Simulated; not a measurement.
# Timings for GeSi2H7Cl: HF and r²SCAN

GeSi2H7Cl (SMILES [SiH3][Cl+][GeH-][SiH3]) has 11 atoms, and is taken here as neutral and with spin multiplicity 1. A run at the r²SCAN-D4/def2-SVP level (121 basis functions) needed 2.0 s, on 2 threads of an Intel Xeon Platinum 8375C (Ice Lake).

Neighbour distances include: Ge–Cl 2.62 Å, Ge–Si 2.41 Å, Si–Cl 2.05 Å, Ge–H 1.65 Å. Single points, computed with an electronic-structure code. Each one ran with 2 threads of an Intel Xeon Platinum 8375C (Ice Lake).
- r²SCAN-D4 (def2-SVP, 121 functions; no search from other starts): 2.0 s; energy −3119.70095 hartree, HOMO–LUMO gap 2.88 eV
- HF (STO-3G, 52 functions): 0.40 s; energy −3081.59540 hartree

No cost ratio is given, since the runs differ in settings.

The r²SCAN-D4/def2-SVP run was launched with `dft run input.yaml --threads 2 --pin off --max-ram 4350MiB --events-out events.jsonl --progress --plain --runs-dir runs`.

Each time is the wall time of a single run on a host shared with other jobs, which makes it rough. The program was a development build of December 2026, and later builds may differ in speed. Unless noted, its times include a search for a lower state from other starts. Results belong to these settings; their convergence is not shown here.
